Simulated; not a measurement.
# What PBE and r²SCAN cost for Li2MgSiSe4

The system is a crystal of composition Li2MgSiSe4. A run at the r²SCAN level (8 atoms, 6×6×6 k mesh) took 30 s, on 2 threads of an Arm Neoverse V2.

Cell: 8 atoms, space group I-42m, edges of 7.054 Å, angles of 132.5°, 132.5° and 69.5°, 23.41 Å³ per atom. Single points with forces, stress and bands on a path, computed with an electronic-structure code. Settings: a 6×6×6 k mesh; no spin polarisation. Hardware for each run: 2 threads of an Arm Neoverse V2.

| Method | Basis | Gap (eV) | Pressure (GPa) | Largest force (eV/Å) | Wall time |
| --- | --- | --- | --- | --- | --- |
| PBE | PAW, 420 eV | 2.31 | 1.2 | 0.197 | 14 s |
| r²SCAN | PAW, 500 eV | 2.85 | 0.0 | 0.000 | 30 s |

No cost ratio is given, since the runs differ in settings.

Starting cell: 8 atoms, space group I-42m, edges of 7.007 Å, angles of 132.3°, 132.3° and 69.7°, 23.06 Å³ per atom. Relaxation of cell and atoms, computed with an electronic-structure code. Settings: plane waves to 500 eV with PAW; a 6×6×6 k mesh; no spin polarisation. r²SCAN+rVV10 took 66 s on 4 threads of an Arm Neoverse V1. Result: relaxed volume 23.06 Å³/atom, gap 2.87 eV.

The r²SCAN run was launched with `dft run input.yaml --threads 2 --pin off --max-ram 3686MiB --backend cpu --events-out ev --progress --plain --runs-dir out`.

Each time is the wall time of a single run on a shared host, where other jobs can slow it. The times of the program are those of a development build of December 2026. Gaps are read on the k mesh, which can miss the band edges. Results belong to these settings; their convergence is not shown here.
